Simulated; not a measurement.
# The cost of calculations on C3H5BO

C3H5BO has 10 atoms, and is taken here as neutral and with spin multiplicity 1. A run at the CCSD(T)/def2-TZVPP level (225 basis functions) needed 2.0 min, on 2 threads of an Arm Neoverse V2. Every run below took under five minutes.

Neighbour distances include: C–O 1.40 Å, B–O 1.38 Å, C–C 1.32 to 1.51 Å, B–C 1.58 to 1.98 Å. Single points, run with an electronic-structure code. Each one ran with 2 threads of an Arm Neoverse V2.

| Method | Basis | Energy (hartree) | Correlation energy (hartree) | HOMO–LUMO gap (eV) | Dipole (D) | Wall time | Notes |
| --- | --- | --- | --- | --- | --- | --- | --- |
| LDA | def2-TZVPP (225 functions) | −215.56275 | – | 4.57 | – | 1.5 s |  |
| revPBE-D4 | def2-TZVPP (225 functions) | −217.43073 | – | 4.65 | – | 2.5 s |  |
| B97M-V | def2-TZVPP (225 functions) | −217.46655 | – | 5.12 | – | 12 s |  |
| r²SCAN-D4 | def2-TZVPP (225 functions) | −217.34736 | – | 5.15 | 1.43 | 6.0 s | also forces |
| CAM-B3LYP-D4 | def2-TZVPP (225 functions) | −217.37052 | – | 9.15 | – | 3.4 s |  |
| HSE06-D4 | def2-TZVPP (225 functions) | −217.20604 | – | 5.96 | – | 3.2 s |  |
| PBE0-D4 | def2-TZVPP (225 functions) | −217.21846 | – | 6.74 | – | 3.3 s |  |
| B2PLYP | def2-TZVPP (225 functions) | −217.29088 | – | – | – | 6.0 s | 5 frozen orbitals |
| MP2 | def2-QZVPP (435 functions) | −217.01123 | −0.86547 | – | – | 24 s | 5 frozen orbitals |
| RPA@PBE | def2-TZVPP (225 functions) | −217.39895 | −1.31392 | – | – | 6.5 s | 5 frozen orbitals |
| CCSD(T) | def2-TZVPP (225 functions) | −217.01405 | −0.87808 | – | – | 2.0 min | 5 frozen orbitals |

With matching settings and hardware, B2PLYP/def2-TZVPP took about 4.0 times as long as LDA/def2-TZVPP, RPA@PBE/def2-TZVPP about 4.3 times and CCSD(T)/def2-TZVPP about 79 times. No ratio to LDA/def2-TZVPP is drawn for r²SCAN-D4/def2-TZVPP or MP2/def2-QZVPP, since the runs differ in settings.

The CCSD(T)/def2-TZVPP run was launched with `dft run in.yaml --threads 2 --pin off --events-out ev --progress --plain --max-ram 4352MiB`.

Times are wall-clock times, each measured once on a host shared with other jobs, which makes it rough. The times of the program are those of a development build of December 2026. Unless noted, its times include a search for a lower state from other starts. Results belong to these settings; their convergence is not shown here.
